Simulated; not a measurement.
# SiH4BrF: results and run times by method

SiH4BrF has 7 atoms, and is taken here as neutral and with spin multiplicity 1. A run at the CCSD(T)/def2-TZVPP level (177 basis functions) took 35 s, on 4 threads of an Arm Neoverse V1. Every run below took under a minute.

Neighbour distances include: Si–Br 2.61 Å, Si–F 1.94 Å, Br–H 1.83 Å, Si–H 1.47 to 1.49 Å. The geometry comes from a search for a transition state. Single points, computed with an electronic-structure code. Each run used 4 threads of an Arm Neoverse V1.

| Method | Basis | Energy (hartree) | Correlation energy (hartree) | HOMO–LUMO gap (eV) | Wall time | Notes |
| --- | --- | --- | --- | --- | --- | --- |
| BLYP-D4 | def2-TZVPP (177 functions) | −2965.96543 | – | – | 1.1 s |  |
| PBE-D4 | def2-TZVPP (177 functions) | −2965.31616 | – | – | 1.1 s |  |
| B97M-V | def2-TZVPP (177 functions) | −2965.36861 | – | – | 4.7 s |  |
| r²SCAN-D4 | def2-TZVPP (177 functions) | −2965.86598 | – | – | 2.5 s |  |
| HF | STO-3G (36 functions) | −2930.56400 | – | – | 0.10 s |  |
| B3LYP-D4 | def2-TZVPP (177 functions) | −2966.01019 | – | – | 1.6 s |  |
| PBE0-D4 | def2-TZVPP (177 functions) | −2965.43261 | – | 6.83 | 1.6 s |  |
| ωB97M-V | def2-TZVPP (177 functions) | −2965.74438 | – | – | 5.5 s |  |
| B2PLYP | def2-TZVPP (177 functions) | −2965.38534 | – | – | 2.7 s | 15 frozen orbitals |
| MP2 | def2-QZVPP (336 functions) | −2964.26785 | −1.05276 | – | 9.0 s | 15 frozen orbitals |
| RPA@PBE | def2-TZVPP (177 functions) | −2964.21057 | −1.10993 | – | 2.4 s | 15 frozen orbitals |
| CCSD(T) | def2-TZVPP (177 functions) | −2963.89748 | −0.74577 | – | 35 s | 15 frozen orbitals |

On like hardware and at like settings, B2PLYP/def2-TZVPP took about 2.5 times as long as PBE-D4/def2-TZVPP, RPA@PBE/def2-TZVPP about 2.2 times and CCSD(T)/def2-TZVPP about 32 times. No ratio to PBE-D4/def2-TZVPP is drawn for MP2/def2-QZVPP, since the runs differ in settings.

The CCSD(T)/def2-TZVPP run was launched with `dft run in.yaml --threads 4 --pin off --events-out ev --progress --plain --max-ram 9574MiB`.

Times are wall-clock times, each measured once on a host shared with other jobs, which makes it rough. The times of the program are those of a development build of December 2026. Unless noted, its times include a search for a lower state from other starts. The results hold for the settings shown, and need not be converged.
